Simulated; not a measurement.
# Timings for C5H9NOSi: r²SCAN, CCSD(T) and more

C5H9NOSi (SMILES N#CC1([SiH3])CCCO1) has 17 atoms, and is taken here as neutral and with spin multiplicity 1. A run at the CCSD(T)/def2-SVP level (161 basis functions) took 80 s, on 2 threads of an Arm Neoverse V2. Every run below took under five minutes.

Neighbour distances include: Si–C 1.93 Å, C–O 1.44 Å, C–N 1.17 Å, C–C 1.48 to 1.55 Å. Single points, run with an electronic-structure code. Each run used 2 threads of an Arm Neoverse V2.
- MP2 (def2-TZVPP, 385 functions; 12 frozen orbitals): 20 s; energy −614.29294 hartree, correlation energy −1.37187 hartree
- CCSD(T) (def2-SVP, 161 functions; 12 frozen orbitals): 80 s; energy −613.67815 hartree, correlation energy −1.22629 hartree

No ratio is drawn from the two times, since the runs differ in settings.

Another geometry was used too. Neighbour distances include: Si–C 1.93 Å, C–O 1.41 to 1.44 Å, C–N 1.15 Å, C–C 1.44 to 1.55 Å. Single point, computed with an electronic-structure code. Settings: def2-SVP (161 functions); no search from other starts. r²SCAN-D4 took 3.9 s on 2 threads of an Arm Neoverse V2. Result: energy −614.82549 hartree, HOMO–LUMO gap 5.84 eV.

The CCSD(T)/def2-SVP run was launched with `dft run input.yaml --threads 2 --pin off --max-ram 5220MiB --events-out events.jsonl --progress --plain --runs-dir runs`.

Times are wall-clock times, each measured once on a host shared with other jobs, which makes it rough. The times of the program are those of a development build of December 2026. Unless noted, its times include a search for a lower state from other starts. Results belong to these settings; their convergence is not shown here.
